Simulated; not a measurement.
# Timings for CH7BNSi: BLYP, B97M-V and more

CH7BNSi (SMILES B[N][SiH2]C) has 11 atoms, and is taken here as neutral and with spin multiplicity 4, which need not be its ground state. A run at the B97M-V/6-31G* level (74 basis functions) finished in 2.9 s, on 4 threads of an Intel Xeon Platinum 8488C (Sapphire Rapids).

Neighbour distances include: Si–N 1.72 Å, Si–C 1.86 Å, B–N 1.34 Å, Si–H 1.49 Å. Single points, run with an electronic-structure code. Settings: unrestricted. Hardware for each run: 4 threads of an Intel Xeon Platinum 8488C (Sapphire Rapids).

| Method | Basis | Energy (hartree) | Dipole (D) | Wall time | Notes |
| --- | --- | --- | --- | --- | --- |
| BLYP | def2-TZVP (172 functions) | −411.20088 | 4.66 | 2.9 s | also forces |
| SVWN5 | x2c-TZVPPall (233 functions) | −409.60647 | – | 2.9 s |  |
| B97M-V | 6-31G* (74 functions) | −411.09982 | 4.15 | 2.9 s | density fitting; also forces |

No ratio to BLYP/def2-TZVP is drawn for B97M-V/6-31G*, since the runs differ in settings.

The B97M-V/6-31G* run was launched with `dft run in.yaml --threads 4 --pin off --events-out ev --progress --plain --max-ram 10444MiB`.

Each time is the wall time of a single run on a host shared with other jobs, which makes it rough. The program was a development build of December 2026, and later builds may differ in speed. Unless noted, its times include a search for a lower state from other starts. The results hold for the settings shown, and need not be converged.
